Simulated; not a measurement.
# The cost of calculations on C9H20IN

C9H20IN has 31 atoms, and is taken here with a charge of −1 and with spin multiplicity 2. A run at the PBE0-D4/def2-SVP level (266 basis functions) needed 33 s, on 4 threads of an Arm Neoverse V1. Every run below took under a minute.

Neighbour distances: C–N 1.49 to 1.51 Å, C–C 1.51 to 1.55 Å, C–H 1.10 to 1.11 Å. No bond of normal length joins C9H20N and I, which come within 2.66 Å. Single points, run with an electronic-structure code. Settings: def2-SVP (266 functions); unrestricted; no search from other starts; core potential. Each one ran with 4 threads of an Arm Neoverse V1.
- PBE-D4 (started from an earlier run): 15 s; energy −706.53969 hartree
- BHLYP-D4 (started from an earlier run): 26 s; energy −706.79637 hartree
- PBE0-D4: 33 s; energy −706.63895 hartree

No ratio to PBE-D4 is drawn for BHLYP-D4 or PBE0-D4, because of different settings or a start from an earlier run. The highest filled level lies above zero in at least one run, where the extra charge is then held only by the finite basis.

The PBE0-D4 run was launched with `dft run in.yaml --threads 4 --pin off --events-out ev --progress --plain --max-ram 6963MiB`.

Times are wall-clock times, each measured once on a shared host, where other jobs can slow it. The times of the program are those of a development build of December 2026. The results hold for the settings shown, and need not be converged.
